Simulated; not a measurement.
# Ni3Sb at 3 levels of theory: results, times and hardware

The system is a crystal of composition Ni3Sb. A run at the r²SCAN+rVV10 level (4 atoms, 8×8×8 k mesh) took 6.2 s, on 4 threads of an Arm Neoverse V2, building on an earlier run.

Cell: 4 atoms, space group Fm-3m, edges of 4.147 Å, angles of 60°, 12.60 Å³ per atom. Single points with forces and stress, run with an electronic-structure code.

| Method | Basis | k mesh | Gap (eV) | Pressure (GPa) | Wall time | Hardware | Notes |
| --- | --- | --- | --- | --- | --- | --- | --- |
| LDA | PAW, 420 eV | 10×10×10 | none | −7.5 | 1.4 s | 2 threads, AMD EPYC 9R45 (Zen 5) | no spin polarisation; also fields on a grid |
| PBE | PAW, 420 eV | 10×10×10 | none | 6.6 | 2.2 s | 4 threads, Intel Xeon Platinum 8259CL (Cascade Lake) | no spin polarisation |
| r²SCAN+rVV10 | PAW, 500 eV | 8×8×8 | none | −2.0 | 6.2 s | 4 threads, Arm Neoverse V2 | spin-polarised; started from an earlier run; also populations |

No ratio to PBE is drawn for r²SCAN+rVV10, since the runs differ in hardware and settings.

The r²SCAN+rVV10 run was launched with `dft run input.yaml --threads 4 --pin off --max-ram 8192MiB --backend cpu --events-out ev --progress --plain --runs-dir out`.

Each time is the wall time of a single run on a shared host, where other jobs can slow it. The times of the program are those of a development build of December 2026. With spin, its times can include a search for a lower state. Some runs may not have reached the lowest state. The results hold for the settings shown, and need not be converged.
